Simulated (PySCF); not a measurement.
# What HF and ωB97X cost for C5H7O2

C5H7O2 (SMILES C=CC=CC([O-])O) has 14 atoms, and is taken here with a charge of −1 and with spin multiplicity 1. A run at the ωB97X-D3(BJ)/ma-def2-TZVP level (287 basis functions) needed 28 s in PySCF, on 1 thread of an Intel Xeon Platinum 8259CL (Cascade Lake). Every run below took under a minute.

Neighbour distances: C–O 1.30 to 1.49 Å, C–C 1.34 to 1.53 Å, O–H 0.97 Å, C–H 1.09 to 1.14 Å. Single points, computed with PySCF 2.14.0 (with in-house routines). Settings: ma-def2-TZVP (287 functions); density fitting. Each run used 1 thread of an Intel Xeon Platinum 8259CL (Cascade Lake).

| Method | Energy (hartree) | HOMO–LUMO gap (eV) | Wall time | Notes |
| --- | --- | --- | --- | --- |
| HF | −343.31567 | 9.70 | 8.9 s | continuum solvent, acetone |
| ωB97X-D3(BJ) | −345.52278 | 9.33 | 28 s | continuum solvent, N,N-dimethylformamide |

No ratio is drawn from the two times, since the runs differ in settings.

Times are wall-clock times, each measured once on a shared host, where other jobs can slow it. Results belong to these settings; their convergence is not shown here.
